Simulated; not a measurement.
# What PBE and r²SCAN cost for BaGa2S2

The system is a crystal of composition BaGa2S2. A run at the r²SCAN level (10 atoms, 6×6×2 k mesh) needed 96 s, on 1 thread of an Intel Xeon at 2.5 GHz (Skylake/Cascade Lake). Every run below took under five minutes.

Cell: 10 atoms, space group P6_3/mmc, edges of 4.239, 4.239 and 20.778 Å, angles of 90°, 90° and 120°, 32.33 Å³ per atom. Single points with forces and stress, run with an electronic-structure code. Settings: no spin polarisation. Each one ran with 1 thread of an Intel Xeon at 2.5 GHz (Skylake/Cascade Lake).
- PBE (plane waves to 420 eV with PAW; 6×6×1 mesh): 23 s; gap 1.36 eV, pressure 0.0 GPa, largest force 0.004 eV/Å
- r²SCAN (plane waves to 500 eV with PAW; 6×6×2 mesh): 96 s; gap 1.62 eV, pressure −0.5 GPa, largest force 0.058 eV/Å

No cost ratio is given, since the runs differ in settings.

The r²SCAN run was launched with `dft run input.yaml --threads 1 --pin off --max-ram 2560MiB --backend cpu --events-out ev --progress --plain --runs-dir out`.

Each time is the wall time of a single run on a shared host, where other jobs can slow it. The program was a development build of December 2026, and later builds may differ in speed. Gaps are read on the k mesh, which can miss the band edges. The results hold for the settings shown, and need not be converged.
